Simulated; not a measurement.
How long does CCSD(T) take for C2H9AlSi?

C2H9AlSi (SMILES C[SiH2][CH2][AlH2]) has 13 atoms, and is taken here as neutral and with spin multiplicity 1. A run at the CCSD(T)/def2-TZVPP level (272 basis functions) took 67 s, on 4 threads of an Intel Xeon Platinum 8488C (Sapphire Rapids). Every run below took under five minutes.

Neighbour distances include: Si–C 1.87 Å, Al–C 1.95 Å, Si–H 1.49 to 1.50 Å, Al–H 1.59 Å. Single points, computed with an electronic-structure code. Hardware for each run: 4 threads of an Intel Xeon Platinum 8488C (Sapphire Rapids).

Method     Basis                       Energy (hartree)  Correlation energy (hartree)  HOMO–LUMO gap (eV)  Dipole (D)  Wall time  Notes
PBE-D4     def2-TZVPP (272 functions)  −613.18740        –                             4.52                1.04        2.2 s      also forces
r²SCAN-D4  def2-TZVPP (272 functions)  −613.49084        –                             5.11                1.05        3.3 s      also forces
PBE0-D4    def2-TZVPP (272 functions)  −613.26157        –                             6.50                –           2.5 s
ωB97M-V    def2-TZVPP (272 functions)  −613.49542        –                             10.26               1.02        7.5 s      also forces
ωB97X-V    def2-TZVPP (272 functions)  −613.49083        –                             10.72               –           5.5 s
B2PLYP     def2-TZVPP (272 functions)  −613.27441        –                             –                   –           4.1 s      12 frozen orbitals
MP2        def2-QZVPP (524 functions)  −612.50646        −0.60680                      –                   –           18 s       12 frozen orbitals
CCSD(T)    def2-TZVPP (272 functions)  −612.53125        −0.65183                      –                   –           67 s       12 frozen orbitals

On like hardware and at like settings, r²SCAN-D4/def2-TZVPP took about 1.5 times as long as PBE-D4/def2-TZVPP, and ωB97M-V/def2-TZVPP about 3.4 times. No ratio to PBE-D4/def2-TZVPP is drawn for the other higher levels, since the runs differ in settings.

The CCSD(T)/def2-TZVPP run was launched with:
    dft run in.yaml --threads 4 --pin off --events-out ev --progress --plain --max-ram 10444MiB

Each time is the wall time of a single run on a shared host, where other jobs can slow it. The program was a development build of December 2026, and later builds may differ in speed. Unless noted, its times include a search for a lower state from other starts. The results hold for the settings shown, and need not be converged.
